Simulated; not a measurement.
# How long does r²SCAN take for AlSi2PH6?

AlSi2PH6 has 10 atoms, and is taken here as neutral and with spin multiplicity 1. A run at the r²SCAN-D4/def2-SVP level (102 basis functions) needed 1.1 s, on 2 threads of an Intel Xeon 6975P-C (Granite Rapids).

Neighbour distances include: Si–P 2.05 Å, Al–P 2.57 Å, Si–Si 2.32 Å, Al–Si 2.64 Å. Single points, run with an electronic-structure code. Each one ran with 2 threads of an Intel Xeon 6975P-C (Granite Rapids).

| Method | Basis | Energy (hartree) | HOMO–LUMO gap (eV) | Wall time | Notes |
| --- | --- | --- | --- | --- | --- |
| r²SCAN-D4 | def2-SVP (102 functions) | −1165.81741 | 2.25 | 1.1 s | no search from other starts |
| HF | STO-3G (42 functions) | −1150.46935 | – | 0.16 s |  |

No ratio is drawn from the two times, since the runs differ in settings.

The r²SCAN-D4/def2-SVP run was launched with `dft run input.yaml --threads 2 --pin off --max-ram 4350MiB --events-out events.jsonl --progress --plain --runs-dir runs`.

Times are wall-clock times, each measured once on a host shared with other jobs, which makes it rough. The program was a development build of December 2026, and later builds may differ in speed. Unless noted, its times include a search for a lower state from other starts. Results belong to these settings; their convergence is not shown here.
